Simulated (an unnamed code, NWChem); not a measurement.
# Timings for C2H8Sn: PBE, CCSD(T) and more

C2H8Sn (SMILES [CH3][SnH2][CH3]) has 11 atoms, and is taken here as neutral and with spin multiplicity 1. A run at the CCSD(T)/def2-TZVPP level (224 basis functions) needed 24 s in the unnamed code, on 4 threads of an Intel Xeon 6975P-C (Granite Rapids).

Neighbour distances: Sn–C 2.14 Å, Sn–H 1.71 Å, C–H 1.09 Å. Single points, computed with the unnamed code. Settings: core potential. Each one ran with 4 threads of an Intel Xeon 6975P-C (Granite Rapids).

| Method | Basis | Energy (hartree) | Correlation energy (hartree) | HOMO–LUMO gap (eV) | Dipole (D) | Wall time | Notes |
| --- | --- | --- | --- | --- | --- | --- | --- |
| BLYP-D4 | def2-TZVPP (224 functions) | −295.23885 | – | 6.57 | – | 1.0 s |  |
| revPBE-D4 | def2-TZVPP (224 functions) | −295.37882 | – | 6.70 | – | 0.85 s |  |
| B97M-V | def2-TZVPP (224 functions) | −295.34652 | – | 7.08 | – | 2.9 s |  |
| r²SCAN-D4 | def2-TZVPP (224 functions) | −295.36760 | – | 7.47 | 0.81 | 1.7 s | also forces |
| CAM-B3LYP-D4 | def2-TZVPP (224 functions) | −295.27887 | – | 10.57 | – | 1.4 s |  |
| HSE06-D4 | def2-TZVPP (224 functions) | −295.23840 | – | 7.80 | – | 1.2 s |  |
| PBE0-D4 | def2-TZVPP (224 functions) | −295.24640 | – | 8.55 | – | 1.1 s |  |
| B2PLYP | def2-TZVPP (224 functions) | −295.04592 | – | – | – | 2.1 s | 6 frozen orbitals |
| MP2 | def2-QZVPP (436 functions) | −294.70375 | −0.94151 | – | – | 7.5 s | 6 frozen orbitals |
| RPA@PBE | def2-TZVPP (224 functions) | −294.85827 | −1.14106 | – | – | 2.4 s | 6 frozen orbitals |
| CCSD(T) | def2-TZVPP (224 functions) | −294.52082 | −0.76450 | – | – | 24 s | 6 frozen orbitals |

At the same numerical settings on the same kind of machine, B2PLYP/def2-TZVPP took about 2.1 times as long as BLYP-D4/def2-TZVPP, RPA@PBE/def2-TZVPP about 2.4 times and CCSD(T)/def2-TZVPP about 24 times. No ratio to BLYP-D4/def2-TZVPP is drawn for r²SCAN-D4/def2-TZVPP or MP2/def2-QZVPP, since the runs differ in settings.

Neighbour distances: Sn–C 2.14 Å, Sn–H 1.71 Å, C–H 1.09 Å. Single points, computed with the unnamed code.

| Method | Basis | Energy (hartree) | Correlation energy (hartree) | HOMO–LUMO gap (eV) | Wall time | Hardware | Notes |
| --- | --- | --- | --- | --- | --- | --- | --- |
| PBE | def2-SVP (94 functions) | −295.10156 | – | 7.17 | 8.4 s | 1 thread, Arm Neoverse V1 | core potential |
| HF | def2-SVP (94 functions) | −293.65533 | – | 14.60 | 3.9 s | 1 thread, Arm Neoverse V1 | core potential |
| CCSDT(Q) | ANO-RCC-MB (45 functions) | −6254.16499 | −0.19493 | – | 12 s | 1 thread, Arm Neoverse V2 | 25 frozen orbitals; scalar-relativistic; low accuracy setting |

No ratio to PBE/def2-SVP is drawn for CCSDT(Q)/ANO-RCC-MB, since the runs differ in hardware and settings.

The geometry is the same as just above. Single points, computed with NWChem 7.3.0. Each one ran with 1 thread of an Intel Xeon Platinum 8488C (Sapphire Rapids).

| Method | Basis | Energy (hartree) | Correlation energy (hartree) | HOMO–LUMO gap (eV) | Dipole (D) | Notes |
| --- | --- | --- | --- | --- | --- | --- |
| HF | def2-SVP (94 functions) | −293.65533 | – | 14.60 | 0.74 | core potential; also forces |
| PBE0 | def2-SVP (94 functions) | −295.13857 | – | 9.13 | 0.79 | core potential; also forces |
| B2PLYP | STO-3G (45 functions) | −6044.79516 | – | – | – | 20 frozen orbitals |
| CCSD(T) | 3-21G (65 functions) | −6076.50984 | −0.28951 | – | – | 20 frozen orbitals |

No ratio to HF/def2-SVP is drawn for PBE0/def2-SVP, B2PLYP/STO-3G or CCSD(T)/3-21G, since the runs differ in settings.

The CCSD(T)/def2-TZVPP run was launched with `dft run in.yaml --threads 4 --pin off --events-out ev --progress --plain --max-ram 10444MiB`.

Each time is the wall time of a single run on a host shared with other jobs, which makes it rough. The times of the unnamed code are those of a development build of December 2026. Unless noted, its times include a search for a lower state from other starts. Results belong to these settings; their convergence is not shown here.
